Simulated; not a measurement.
# What PBE and CCSDT(Q) cost for WN3

WN3 has 4 atoms, and is taken here with a charge of +1 and with spin multiplicity 1. A run at the CCSDT(Q)/def2-SVP level (74 basis functions) needed 36 s, on one NVIDIA H100 GPU and 2 threads of an AMD EPYC 7R13 (Zen 3).

Neighbour distances: W–N 1.74 to 1.89 Å. Single points, computed with an electronic-structure code. Settings: def2-SVP (74 functions); core potential.

| Method | Energy (hartree) | Correlation energy (hartree) | Wall time | Hardware | Notes |
| --- | --- | --- | --- | --- | --- |
| PBE | −230.54035 | – | 46 s | 1 thread, AMD EPYC 7R13 (Zen 3) | unrestricted |
| r²SCAN | −230.60404 | – | 2.6 min | 1 thread, AMD EPYC 7R13 (Zen 3) | unrestricted; also forces |
| HF | −229.05914 | – | 29 s | 1 thread, AMD EPYC 7R13 (Zen 3) | unrestricted |
| B3LYP | −230.66200 | – | 48 s | 1 thread, AMD EPYC 7R13 (Zen 3) | unrestricted |
| PBE0 | −230.43516 | – | 64 s | 1 thread, AMD EPYC 7R13 (Zen 3) | unrestricted; also forces |
| r²SCANh | −230.55491 | – | 3.0 min | 1 thread, AMD EPYC 7R13 (Zen 3) | unrestricted |
| B2PLYP | −230.28985 | – | 94 s | 1 thread, AMD EPYC 7R13 (Zen 3) | 7 frozen orbitals; unrestricted |
| RPA@PBE | −229.94719 | −1.08217 | 84 s | 1 thread, AMD EPYC 7R13 (Zen 3) | 7 frozen orbitals; unrestricted |
| CCSDT(Q) | −229.70307 | −0.77061 | 36 s | 1 × NVIDIA H100 + 2 threads, AMD EPYC 7R13 (Zen 3) | 7 frozen orbitals |

No ratio to PBE is drawn for the higher levels, because of different hardware or settings or searches for a lower state. ⟨S²⟩ of the unrestricted determinant reaches 2.59, against 0.00 for a pure spin state. The T1 diagnostic reaches 0.085, so coupled cluster is less dependable here than usual. A busy host probably lengthened the run of CCSDT(Q).

The CCSDT(Q) run was launched with `dft run in.yaml --threads 2 --pin off --events-out ev --progress --plain --max-ram 24576MiB --backend cuda --devices 0, --max-vram 18GiB`.

Times are wall-clock times, each measured once on a shared host, where other jobs can slow it. Other jobs may have used the GPU too. The program was a development build of December 2026, and later builds may differ in speed. Unless noted, its times include a search for a lower state from other starts. The results hold for the settings shown, and need not be converged.
